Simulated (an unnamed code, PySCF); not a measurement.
# C7H4FN: ωB97X and PBE0

C7H4FN has 13 atoms, and is taken here with a charge of +1 and with spin multiplicity 2. A run at the PBE0/def2-SVPD level (215 basis functions) took 35 s in the unnamed code, on 2 threads of an Intel Xeon at 2.5 GHz (Skylake/Cascade Lake).

Neighbour distances: C–F 1.33 Å, C–N 1.16 Å, C–C 1.39 to 1.43 Å, C–H 1.09 Å. Single point, run with PySCF 2.14.0 (with in-house routines). Settings: ma-def2-TZVP (339 functions); unrestricted; density fitting; ωB97X-D3(BJ). Result: energy −423.67274 hartree.

Another geometry was used too. Neighbour distances: C–F 1.34 Å, C–N 1.17 Å, C–C 1.40 to 1.43 Å, C–H 1.10 Å. Single point, computed with the unnamed code. Settings: def2-SVPD (215 functions); unrestricted. PBE0 took 35 s on 2 threads of an Intel Xeon at 2.5 GHz (Skylake/Cascade Lake). Result: energy −422.60437 hartree.

The PBE0/def2-SVPD run was launched with `dft run input.yaml --threads 2 --pin off --max-ram 5220MiB --events-out events.jsonl --progress --plain --runs-dir runs`.

Each time is the wall time of a single run on a shared host, where other jobs can slow it. The unnamed code was a development build of December 2026, and later builds may differ in speed. Unless noted, its times include a search for a lower state from other starts. Results belong to these settings; their convergence is not shown here.
